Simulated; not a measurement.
# The cost of calculations on C4H3BF2

C4H3BF2 (SMILES FB1C=CC=C1F) has 10 atoms, and is taken here as neutral and with spin multiplicity 1. A run at the CCSD(T)/def2-SVP level (113 basis functions) finished in 20 s, on 2 threads of an Arm Neoverse V2. Every run below took under a minute.

Neighbour distances include: C–F 1.33 Å, B–F 1.32 Å, C–C 1.34 to 1.51 Å, B–C 1.56 to 1.61 Å. Single points, run with an electronic-structure code. Hardware for each run: 2 threads of an Arm Neoverse V2.
- MP2 (def2-TZVPP, 259 functions; 7 frozen orbitals): 8.4 s; energy −378.13683 hartree, correlation energy −1.19621 hartree
- CCSD(T) (def2-SVP, 113 functions; 7 frozen orbitals): 20 s; energy −377.51305 hartree, correlation energy −1.01897 hartree

No cost ratio is given, since the runs differ in settings.

Another geometry was used too. Neighbour distances include: C–F 1.35 Å, B–F 1.31 Å, C–C 1.34 to 1.48 Å, B–C 1.57 to 1.59 Å. Single point, run with an electronic-structure code. Settings: def2-SVP (113 functions); no search from other starts. r²SCAN-D4 took 2.2 s on 2 threads of an Arm Neoverse V2. Result: energy −378.28623 hartree, HOMO–LUMO gap 2.10 eV.

The CCSD(T)/def2-SVP run was launched with `dft run input.yaml --threads 2 --pin off --max-ram 5220MiB --events-out events.jsonl --progress --plain --runs-dir runs`.

Times are wall-clock times, each measured once on a shared host, where other jobs can slow it. The program was a development build of December 2026, and later builds may differ in speed. Unless noted, its times include a search for a lower state from other starts. The results hold for the settings shown, and need not be converged.
